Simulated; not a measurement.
FeN: results and run times by method

FeN has 2 atoms, and is taken here as neutral and with spin multiplicity 8, which need not be its ground state. A run at the CCSD/def2-SVP level (45 basis functions) took 8.5 s, on 1 thread of an AMD EPYC 7B13 (Zen 3). Every run below took under a minute.

Neighbour distances: Fe–N 1.61 Å. Single points, run with an electronic-structure code. Settings: def2-SVP (45 functions); unrestricted. Each one ran with 1 thread of an AMD EPYC 7B13 (Zen 3).

Method   Energy (hartree)  Correlation energy (hartree)  Dipole (D)  Wall time  Notes
PBE      −1317.71950       –                             –           12 s
revPBE   −1317.90883       –                             –           13 s
r²SCAN   −1317.98791       –                             0.65        18 s       also forces
HF       −1316.49233       –                             –           3.6 s
B3LYP    −1318.04585       –                             –           7.0 s
PBE0     −1317.73452       –                             0.70        6.5 s      also forces
ωB97X-V  −1317.83554       –                             –           32 s
B2PLYP   −1317.66030       –                             –           13 s       10 frozen orbitals
RPA@PBE  −1316.89274       −0.46460                      –           15 s       10 frozen orbitals
CCSD     −1316.89272       −0.40431                      –           8.5 s      no frozen orbitals; no search from other starts

No ratio to PBE is drawn for the higher levels, because of different settings or searches for a lower state. The T1 diagnostic reaches 0.053, so coupled cluster is less dependable here than usual.

The CCSD run was launched with:
    dft run in.yaml --threads 1 --pin off --events-out ev --progress --plain --max-ram 2393MiB

Each time is the wall time of a single run on a host shared with other jobs, which makes it rough. The program was a development build of December 2026, and later builds may differ in speed. Unless noted, its times include a search for a lower state from other starts. Results belong to these settings; their convergence is not shown here.
